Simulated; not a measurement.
# Timings for CH2BFOS: BLYP, CCSD(T) and more

CH2BFOS (SMILES O=C(S)BF) has 7 atoms, and is taken here as neutral and with spin multiplicity 1. A run at the CCSD(T)/def2-TZVPP level (194 basis functions) needed 88 s, on 2 threads of an Arm Neoverse V1. Every run below took under five minutes.

Neighbour distances include: C–S 1.79 Å, C–O 1.20 Å, B–F 1.31 Å, B–C 1.60 Å. Single points, computed with an electronic-structure code. Each one ran with 2 threads of an Arm Neoverse V1.

| Method | Basis | Energy (hartree) | Correlation energy (hartree) | HOMO–LUMO gap (eV) | Dipole (D) | Wall time | Notes |
| --- | --- | --- | --- | --- | --- | --- | --- |
| BLYP-D4 | def2-TZVPP (194 functions) | −637.54473 | – | 2.79 | – | 2.4 s |  |
| revPBE-D4 | def2-TZVPP (194 functions) | −637.44174 | – | 2.79 | – | 2.2 s |  |
| B97M-V | def2-TZVPP (194 functions) | −637.42044 | – | 3.36 | – | 10 s |  |
| r²SCAN-D4 | def2-TZVPP (194 functions) | −637.42769 | – | 3.21 | 2.87 | 5.5 s | also forces |
| BHLYP-D4 | def2-TZVPP (194 functions) | −637.46165 | – | 7.63 | – | 3.4 s |  |
| HSE06-D4 | def2-TZVPP (194 functions) | −637.15715 | – | 4.36 | – | 3.3 s |  |
| PBE0-D4 | def2-TZVPP (194 functions) | −637.17562 | – | 5.15 | – | 3.0 s |  |
| B2PLYP | def2-TZVPP (194 functions) | −637.28606 | – | – | – | 6.0 s | 9 frozen orbitals |
| MP2 | def2-QZVPP (358 functions) | −636.69722 | −0.97433 | – | – | 19 s | 9 frozen orbitals |
| RPA@PBE | def2-TZVPP (194 functions) | −637.05884 | −1.42578 | – | – | 5.5 s | 9 frozen orbitals |
| CCSD(T) | def2-TZVPP (194 functions) | −636.66522 | −0.96440 | – | – | 88 s | 9 frozen orbitals |

At the same numerical settings on the same kind of machine, B2PLYP/def2-TZVPP took about 2.5 times as long as BLYP-D4/def2-TZVPP, RPA@PBE/def2-TZVPP about 2.3 times and CCSD(T)/def2-TZVPP about 37 times. No ratio to BLYP-D4/def2-TZVPP is drawn for r²SCAN-D4/def2-TZVPP or MP2/def2-QZVPP, since the runs differ in settings.

The CCSD(T)/def2-TZVPP run was launched with `dft run in.yaml --threads 2 --pin off --events-out ev --progress --plain --max-ram 4352MiB`.

Times are wall-clock times, each measured once on a host shared with other jobs, which makes it rough. The program was a development build of December 2026, and later builds may differ in speed. Unless noted, its times include a search for a lower state from other starts. Results belong to these settings; their convergence is not shown here.
